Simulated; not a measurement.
# How long does r²SCAN take for C6H3FGe?

C6H3FGe (SMILES C#CC=C=C=[C]=[GeH][F]) has 11 atoms, and is taken here as neutral and with spin multiplicity 1. A run at the r²SCAN-D4/def2-SVP level (145 basis functions) finished in 4.2 s, on 2 threads of an Arm Neoverse V1.

Neighbour distances include: Ge–F 1.79 Å, Ge–C 1.89 Å, C–C 1.20 to 1.41 Å, Ge–H 1.56 Å. Single points, computed with an electronic-structure code. Each run used 2 threads of an Arm Neoverse V1.

| Method | Basis | Energy (hartree) | HOMO–LUMO gap (eV) | Wall time | Notes |
| --- | --- | --- | --- | --- | --- |
| r²SCAN-D4 | def2-SVP (145 functions) | −2406.39144 | 1.84 | 4.2 s | no search from other starts |
| HF | STO-3G (56 functions) | −2375.62993 | – | 0.48 s |  |

No ratio is drawn from the two times, since the runs differ in settings.

The r²SCAN-D4/def2-SVP run was launched with `dft run input.yaml --threads 2 --pin off --max-ram 6090MiB --events-out events.jsonl --progress --plain --runs-dir runs`.

Each time is the wall time of a single run on a host shared with other jobs, which makes it rough. The program was a development build of December 2026, and later builds may differ in speed. Unless noted, its times include a search for a lower state from other starts. Results belong to these settings; their convergence is not shown here.
